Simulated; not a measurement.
# What PBEsol and HSE06 cost for Ge3Si

The system is a crystal of composition Ge3Si. A run at the HSE06 level (8 atoms, 6×6×4 k mesh) finished in 4.8 min, on 8 threads of an Arm Neoverse V2. Every run below took under ten minutes.

Cell: 8 atoms, space group C2/m, edges of 3.966, 6.867 and 6.864 Å, angles of 99.6°, 90° and 106.8°, 22.03 Å³ per atom. Single points with forces and stress, computed with an electronic-structure code. Settings: no spin polarisation.

| Method | Basis | k mesh | Gap (eV) | Pressure (GPa) | Largest force (eV/Å) | Wall time | Hardware | Notes |
| --- | --- | --- | --- | --- | --- | --- | --- | --- |
| PBEsol | PAW (an earlier set), 420 eV | 6×6×4 | 0.30 | 0.0 | 0.005 | 10 s | 3 threads, Intel Xeon at 2.3 GHz |  |
| r²SCAN | PAW (an earlier set), 500 eV | 10×10×6 | 0.66 | 0.1 | 0.024 | 41 s | 4 threads, Intel Xeon Platinum 8488C (Sapphire Rapids) |  |
| HSE06 | PAW (an earlier set), 420 eV | 6×6×4 | 1.00 | 0.4 | 0.011 | 4.8 min | 8 threads, Arm Neoverse V2 | also bands on a path |

No ratio to PBEsol is drawn for r²SCAN or HSE06, since the runs differ in hardware and settings. The gap is 0.70 eV wider with HSE06 than with PBEsol.

Starting cell: 8 atoms, space group C2/m, edges of 3.961, 6.860 and 6.860 Å, angles of 99.6°, 90° and 106.8°, 21.97 Å³ per atom. Relaxations of cell and atoms, run with an electronic-structure code. Settings: no spin polarisation.

| Method | Basis | k mesh | Relaxed volume (Å³/atom) | Gap (eV) | Wall time | Hardware | Notes |
| --- | --- | --- | --- | --- | --- | --- | --- |
| PBEsol | PAW (an earlier set), 420 eV | 10×10×6 | 22.03 | 0.30 | 42 s | 4 threads, AMD EPYC 9R45 (Zen 5) | also fields on a grid |
| r²SCAN | PAW (an earlier set), 500 eV | 8×8×4 | 22.05 | 0.66 | 1.9 min | 4 threads, AMD EPYC 7R43 (Zen 3) |  |

No ratio is drawn from the two times, since the runs differ in hardware and settings.

The HSE06 run was launched with `dft run input.yaml --threads 8 --pin off --max-ram 22528MiB --backend cpu --events-out ev --progress --plain --runs-dir out`.

Each time is the wall time of a single run on a shared host, where other jobs can slow it. The times of the program are those of a development build of December 2026. Gaps are read on the k mesh, which can miss the band edges. The results hold for the settings shown, and need not be converged.
